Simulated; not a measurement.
# How long does r²SCAN take for C4H5F3S?

C4H5F3S (SMILES FCC(=S)CC(F)F) has 13 atoms, and is taken here as neutral and with spin multiplicity 1. A run at the r²SCAN-D4/def2-SVP level (141 basis functions) needed 1.9 s, on 4 threads of an Arm Neoverse V1.

Neighbour distances: C–S 1.62 Å, C–F 1.35 to 1.37 Å, C–C 1.50 to 1.53 Å, C–H 1.09 to 1.10 Å. Single points, run with an electronic-structure code. Each run used 4 threads of an Arm Neoverse V1.

| Method | Basis | Energy (hartree) | Wall time | Notes |
| --- | --- | --- | --- | --- |
| r²SCAN-D4 | def2-SVP (141 functions) | −852.41519 | 1.9 s | no search from other starts |
| HF | STO-3G (49 functions) | −839.76876 | 0.22 s |  |

No ratio is drawn from the two times, since the runs differ in settings.

The r²SCAN-D4/def2-SVP run was launched with `dft run input.yaml --threads 4 --pin off --max-ram 7830MiB --events-out events.jsonl --progress --plain --runs-dir runs`.

Times are wall-clock times, each measured once on a shared host, where other jobs can slow it. The program was a development build of December 2026, and later builds may differ in speed. Unless noted, its times include a search for a lower state from other starts. Results belong to these settings; their convergence is not shown here.
